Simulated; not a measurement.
# How long does CCSD(T) take for Al2GeH5F?

Al2GeH5F has 9 atoms, and is taken here as neutral and with spin multiplicity 1. A run at the CCSD(T)/def2-SVP level (107 basis functions) finished in 8.1 s, on 2 threads of an Arm Neoverse V1.

Neighbour distances include: Al–Ge 2.43 Å, Al–Al 3.00 Å, Al–F 1.83 to 1.85 Å, Ge–H 1.69 to 1.71 Å. Single points, run with an electronic-structure code. Hardware for each run: 2 threads of an Arm Neoverse V1.

| Method | Basis | Energy (hartree) | Correlation energy (hartree) | Wall time | Notes |
| --- | --- | --- | --- | --- | --- |
| MP2 | def2-TZVPP (233 functions) | −2662.34538 | −0.67945 | 6.3 s | 20 frozen orbitals |
| CCSD(T) | def2-SVP (107 functions) | −2661.71493 | −0.60963 | 8.1 s | 20 frozen orbitals |

No cost ratio is given, since the runs differ in settings.

Another geometry was used too. Neighbour distances include: Al–Ge 2.43 Å, Al–Al 2.92 Å, Al–F 1.80 Å, Ge–H 1.67 to 1.88 Å. Single point, run with an electronic-structure code. Settings: def2-SVP (107 functions); no search from other starts. r²SCAN-D4 took 2.5 s on 2 threads of an Arm Neoverse V1. Result: energy −2664.16049 hartree.

The CCSD(T)/def2-SVP run was launched with `dft run input.yaml --threads 2 --pin off --max-ram 4350MiB --events-out events.jsonl --progress --plain --runs-dir runs`.

Times are wall-clock times, each measured once on a host shared with other jobs, which makes it rough. The times of the program are those of a development build of December 2026. Unless noted, its times include a search for a lower state from other starts. Results belong to these settings; their convergence is not shown here.
